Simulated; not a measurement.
# CH7O3Si: results and run times by method

CH7O3Si (SMILES C[OH+][SiH](O)O) has 12 atoms, and is taken here with a charge of +1 and with spin multiplicity 1. A run at the CCSD(T)/def2-SVP level (109 basis functions) needed 14 s, on 2 threads of an Arm Neoverse V1. Every run below took under a minute.

Neighbour distances include: Si–O 1.61 to 1.80 Å, C–O 1.47 Å, Si–H 1.47 Å, O–H 0.97 to 0.98 Å. Single points, run with an electronic-structure code. Each run used 2 threads of an Arm Neoverse V1.
- PBE0 (def2-SVPD, 169 functions; also forces): 5.7 s; energy −556.64504 hartree, HOMO–LUMO gap 9.90 eV
- MP2 (def2-TZVPP, 264 functions; 9 frozen orbitals): 7.2 s; energy −556.49681 hartree, correlation energy −1.00488 hartree
- CCSD(T) (def2-SVP, 109 functions; 9 frozen orbitals): 14 s; energy −555.89626 hartree, correlation energy −0.85162 hartree

No ratio to PBE0/def2-SVPD is drawn for MP2/def2-TZVPP or CCSD(T)/def2-SVP, since the runs differ in settings.

Another geometry was used too. Neighbour distances include: Si–O 1.59 to 1.77 Å, C–O 1.43 Å, Si–H 1.44 Å, O–H 0.95 to 0.97 Å. Single point, computed with an electronic-structure code. Settings: def2-SVP (109 functions); no search from other starts. r²SCAN-D4 took 2.1 s on 2 threads of an Arm Neoverse V1. Result: energy −556.86322 hartree.

The CCSD(T)/def2-SVP run was launched with `dft run input.yaml --threads 2 --pin off --max-ram 4350MiB --events-out events.jsonl --progress --plain --runs-dir runs`.

Each time is the wall time of a single run on a host shared with other jobs, which makes it rough. The program was a development build of December 2026, and later builds may differ in speed. Unless noted, its times include a search for a lower state from other starts. The results hold for the settings shown, and need not be converged.
